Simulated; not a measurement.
C2H5Sn: results and run times by method

C2H5Sn (SMILES [CH2-][CH2][SnH]) has 8 atoms, and is taken here with a charge of −1 and with spin multiplicity 3, which need not be its ground state. A run at the r²SCAN-D4/def2-SVPD level (112 basis functions) took 3.6 s, on 2 threads of an Arm Neoverse V2. Every run below took under ten seconds.

Neighbour distances: Sn–C 2.45 Å, C–C 1.42 Å, Sn–H 1.90 Å, C–H 1.08 to 1.09 Å. Single points, run with an electronic-structure code. Settings: unrestricted. Hardware for each run: 2 threads of an Arm Neoverse V2.

Method     Basis                      Energy (hartree)  Wall time  Notes
r²SCAN-D4  def2-SVPD (112 functions)  −293.44016        3.6 s      no search from other starts; core potential
HF         STO-3G (42 functions)      −6040.73837       0.40 s

No cost ratio is given, since the runs differ in settings.

The r²SCAN-D4/def2-SVPD run was launched with:
    dft run input.yaml --threads 2 --pin off --max-ram 4350MiB --events-out events.jsonl --progress --plain --runs-dir runs

Each time is the wall time of a single run on a shared host, where other jobs can slow it. The times of the program are those of a development build of December 2026. Unless noted, its times include a search for a lower state from other starts. Results belong to these settings; their convergence is not shown here.
